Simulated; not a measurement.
# The cost of calculations on C4H4ClNS

C4H4ClNS (SMILES Cc1cnc(Cl)s1) has 11 atoms, and is taken here as neutral and with spin multiplicity 1. A run at the CCSD(T)/def2-SVP level (126 basis functions) finished in 32 s, on 2 threads of an Arm Neoverse V1.

Neighbour distances include: C–Cl 1.71 Å, C–S 1.74 Å, C–N 1.29 to 1.37 Å, C–C 1.37 to 1.49 Å. Single points, run with an electronic-structure code. Each run used 2 threads of an Arm Neoverse V1.
- MP2 (def2-TZVPP, 295 functions; 15 frozen orbitals): 16 s; energy −1066.56633 hartree, correlation energy −1.20630 hartree
- CCSD(T) (def2-SVP, 126 functions; 15 frozen orbitals): 32 s; energy −1065.87002 hartree, correlation energy −1.04483 hartree

No ratio is drawn from the two times, since the runs differ in settings.

Another geometry was used too. Neighbour distances include: C–Cl 1.69 Å, C–S 1.74 to 1.76 Å, C–N 1.28 to 1.35 Å, C–C 1.36 to 1.48 Å. Single point, run with an electronic-structure code. Settings: def2-SVP (126 functions); no search from other starts. r²SCAN-D4 took 3.6 s on 2 threads of an Arm Neoverse V1. Result: energy −1067.37276 hartree, HOMO–LUMO gap 4.44 eV.

The CCSD(T)/def2-SVP run was launched with `dft run input.yaml --threads 2 --pin off --max-ram 5220MiB --events-out events.jsonl --progress --plain --runs-dir runs`.

Each time is the wall time of a single run on a host shared with other jobs, which makes it rough. The program was a development build of December 2026, and later builds may differ in speed. Unless noted, its times include a search for a lower state from other starts. Results belong to these settings; their convergence is not shown here.
